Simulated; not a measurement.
# The cost of calculations on AlSiNH4F

AlSiNH4F has 8 atoms, and is taken here as neutral and with spin multiplicity 2. A run at the r²SCAN-D4/def2-SVP level (84 basis functions) needed 5.1 s, on 2 threads of an AMD EPYC 7R43 (Zen 3). Every run below took under ten seconds.

Neighbour distances include: Al–Si 2.83 Å, Al–F 1.68 Å, Si–N 1.66 Å, Al–N 1.96 Å. Single points, computed with an electronic-structure code. Settings: unrestricted. Hardware for each run: 2 threads of an AMD EPYC 7R43 (Zen 3).
- r²SCAN-D4 (def2-SVP, 84 functions; no search from other starts): 5.1 s; energy −688.51426 hartree
- HF (STO-3G, 32 functions): 0.59 s; energy −678.68334 hartree

No cost ratio is given, since the runs differ in settings. ⟨S²⟩ of the unrestricted determinant reaches 0.91, against 0.75 for a pure spin state.

The r²SCAN-D4/def2-SVP run was launched with `dft run input.yaml --threads 2 --pin off --max-ram 4350MiB --events-out events.jsonl --progress --plain --runs-dir runs`.

Times are wall-clock times, each measured once on a host shared with other jobs, which makes it rough. The times of the program are those of a development build of December 2026. Unless noted, its times include a search for a lower state from other starts. Results belong to these settings; their convergence is not shown here.
